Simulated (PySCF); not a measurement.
# C6H4F3P at 3 levels of theory: results, times and hardware

C6H4F3P (SMILES C#CP(C#CC)C(F)(F)F) has 14 atoms, and is taken here as neutral and with spin multiplicity 1. An NMR calculation at the PBE0/pcSseg-1 level (197 basis functions) finished in 40 s in PySCF, on 1 thread of an Arm Neoverse V1. Every run below took under a minute.

Neighbour distances: C–P 1.76 to 1.90 Å, C–F 1.34 Å, C–C 1.20 to 1.44 Å, C–H 1.05 to 1.09 Å. NMR calculations with field gradients, run with PySCF 2.14.0 (with in-house routines). Settings: density fitting. Each one ran with 1 thread of an Arm Neoverse V1.

| Method | Basis | Mean C shielding (ppm) | Mean H shielding (ppm) | HOMO–LUMO gap (eV) | Wall time | Notes |
| --- | --- | --- | --- | --- | --- | --- |
| CAM-B3LYP | pcSseg-1 (197 functions) | 97.7 | 29.53 | 8.90 | 42 s |  |
| PBE0 | pcSseg-1 (197 functions) | 100.6 | 29.40 | 6.48 | 40 s | also fields on a grid |
| WP04 | pcSseg-0 (102 functions) | 97.1 | 31.17 | 5.78 | 24 s |  |

No ratio to CAM-B3LYP/pcSseg-1 is drawn for PBE0/pcSseg-1 or WP04/pcSseg-0, since the runs differ in settings.

Times are wall-clock times, each measured once on a host shared with other jobs, which makes it rough. Results belong to these settings; their convergence is not shown here.
